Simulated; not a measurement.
# CH5BClIn at 10 levels of theory: results, times and hardware

CH5BClIn (SMILES C[B](Cl)[InH2]) has 9 atoms, and is taken here as neutral and with spin multiplicity 1. A run at the CCSD(T)/def2-QZVPP level (416 basis functions) took 52 s, on one NVIDIA H100 GPU and 2 threads of an AMD EPYC 7R13 (Zen 3). Every run below took under a minute.

Neighbour distances include: In–B 2.26 Å, B–Cl 1.77 Å, B–C 1.55 Å, In–H 1.73 Å. Single points, computed with an electronic-structure code. Settings: core potential.

| Method | Basis | Energy (hartree) | Correlation energy (hartree) | HOMO–LUMO gap (eV) | Dipole (D) | Wall time | Hardware | Notes |
| --- | --- | --- | --- | --- | --- | --- | --- | --- |
| LDA | def2-TZVPP (224 functions) | −713.85021 | – | 3.23 | – | 1.4 s | 2 threads, AMD EPYC 7R13 (Zen 3) |  |
| revPBE-D4 | def2-TZVPP (224 functions) | −716.30577 | – | 3.42 | – | 2.3 s | 2 threads, AMD EPYC 7R13 (Zen 3) |  |
| B97M-V | def2-TZVPP (224 functions) | −716.24137 | – | 3.66 | – | 9.5 s | 2 threads, AMD EPYC 7R13 (Zen 3) |  |
| r²SCAN-D4 | def2-TZVPP (224 functions) | −716.33856 | – | 3.87 | 1.61 | 4.9 s | 2 threads, AMD EPYC 7R13 (Zen 3) | also forces |
| HSE06-D4 | def2-TZVPP (224 functions) | −716.09271 | – | 4.45 | – | 3.7 s | 2 threads, AMD EPYC 7R13 (Zen 3) |  |
| LC-ωPBE | def2-TZVPP (224 functions) | −716.20013 | – | 9.68 | – | 3.0 s | 2 threads, AMD EPYC 7R13 (Zen 3) |  |
| PBE0-D4 | def2-TZVPP (224 functions) | −716.10699 | – | 5.20 | – | 3.6 s | 2 threads, AMD EPYC 7R13 (Zen 3) |  |
| B2PLYP | def2-TZVPP (224 functions) | −715.92586 | – | – | – | 6.5 s | 2 threads, AMD EPYC 7R13 (Zen 3) | 11 frozen orbitals |
| RPA@PBE | def2-TZVPP (224 functions) | −715.39077 | −1.23053 | – | – | 6.0 s | 2 threads, AMD EPYC 7R13 (Zen 3) | 11 frozen orbitals |
| CCSD(T) | def2-TZVPP (224 functions) | −715.04332 | −0.82893 | – | – | 6.0 s | 1 × NVIDIA H100 + 2 threads, AMD EPYC 7R13 (Zen 3) | 11 frozen orbitals |
| CCSD(T) | def2-QZVPP (416 functions) | −715.26248 | −1.03122 | – | – | 52 s | 1 × NVIDIA H100 + 2 threads, AMD EPYC 7R13 (Zen 3) | 11 frozen orbitals |

At the same numerical settings on the same kind of machine, PBE0-D4/def2-TZVPP took about 2.6 times as long as LDA/def2-TZVPP, B2PLYP/def2-TZVPP about 4.6 times and RPA@PBE/def2-TZVPP about 4.3 times. No ratio to LDA/def2-TZVPP is drawn for r²SCAN-D4/def2-TZVPP, CCSD(T)/def2-TZVPP or CCSD(T)/def2-QZVPP, since the runs differ in hardware or settings.

The CCSD(T)/def2-QZVPP run was launched with `dft run in.yaml --threads 2 --pin off --events-out ev --progress --plain --max-ram 20480MiB --backend cuda --devices 0, --max-vram 18GiB`.

Each time is the wall time of a single run on a shared host, where other jobs can slow it. Other jobs may have used the GPU too. The times of the program are those of a development build of December 2026. Unless noted, its times include a search for a lower state from other starts. The results hold for the settings shown, and need not be converged.
